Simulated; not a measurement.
# What PBE and PBE0 cost for InH3

InH3 has 4 atoms, and is taken here as neutral and with spin multiplicity 3, which need not be its ground state. A run at the PBE0-D4/def2-TZVP level (68 basis functions) finished in 0.90 s, on 4 threads of an Arm Neoverse V2. Every run below took under ten seconds.

Neighbour distances: In–H 1.72 Å. Single points, computed with an electronic-structure code. Settings: def2-TZVP (68 functions); unrestricted; no search from other starts; core potential. Hardware for each run: 4 threads of an Arm Neoverse V2.
- PBE-D4 (started from an earlier run): 0.60 s; energy −191.72451 hartree
- r²SCAN-D4 (started from an earlier run): 1.6 s; energy −191.79863 hartree
- PBE0-D4: 0.90 s; energy −191.72064 hartree

No ratio to PBE-D4 is drawn for r²SCAN-D4 or PBE0-D4, because of different settings or a start from an earlier run.

The PBE0-D4 run was launched with `dft run in.yaml --threads 4 --pin off --events-out ev --progress --plain --max-ram 3916MiB`.

Times are wall-clock times, each measured once on a host shared with other jobs, which makes it rough. The program was a development build of December 2026, and later builds may differ in speed. Results belong to these settings; their convergence is not shown here.
